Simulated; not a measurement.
# What r²SCAN and CCSD(T) cost for NbCl4F

NbCl4F (SMILES [F][Nb]([Cl])([Cl])([Cl])[Cl]) has 6 atoms, and is taken here as neutral and with spin multiplicity 3, which need not be its ground state. A run at the CCSD(T)/def2-SVP level (117 basis functions) needed 2.2 min, on 2 threads of an Arm Neoverse V2. Every run below took under five minutes.

Neighbour distances: Nb–Cl 2.28 to 2.58 Å, Nb–F 1.83 Å. Single points, computed with an electronic-structure code. Settings: unrestricted; core potential. Each run used 2 threads of an Arm Neoverse V2.

| Method | Basis | Energy (hartree) | Correlation energy (hartree) | Wall time | Notes |
| --- | --- | --- | --- | --- | --- |
| MP2 | def2-TZVPP (255 functions) | −1995.54339 | −1.41813 | 94 s | 21 frozen orbitals |
| CCSD(T) | def2-SVP (117 functions) | −1994.41540 | −1.06634 | 2.2 min | 21 frozen orbitals |

No ratio is drawn from the two times, since the runs differ in settings.

Another geometry was used too. Neighbour distances: Nb–Cl 2.27 to 2.32 Å, Nb–F 1.86 Å. Single point, run with an electronic-structure code. Settings: def2-SVPD (165 functions); unrestricted; core potential. PBE0 took 3.8 min on 2 threads of an Arm Neoverse V2. Result: energy −1996.44100 hartree.

Another geometry was used too. Neighbour distances: Nb–Cl 2.26 to 2.72 Å, Nb–F 1.80 Å. Single point, run with an electronic-structure code. Settings: def2-SVP (117 functions); unrestricted; no search from other starts; core potential. r²SCAN-D4 took 9.6 s on 2 threads of an Arm Neoverse V2. Result: energy −1997.04014 hartree.

The CCSD(T)/def2-SVP run was launched with `dft run input.yaml --threads 2 --pin off --max-ram 5220MiB --events-out events.jsonl --progress --plain --runs-dir runs`.

Times are wall-clock times, each measured once on a host shared with other jobs, which makes it rough. The program was a development build of December 2026, and later builds may differ in speed. Unless noted, its times include a search for a lower state from other starts. The results hold for the settings shown, and need not be converged.
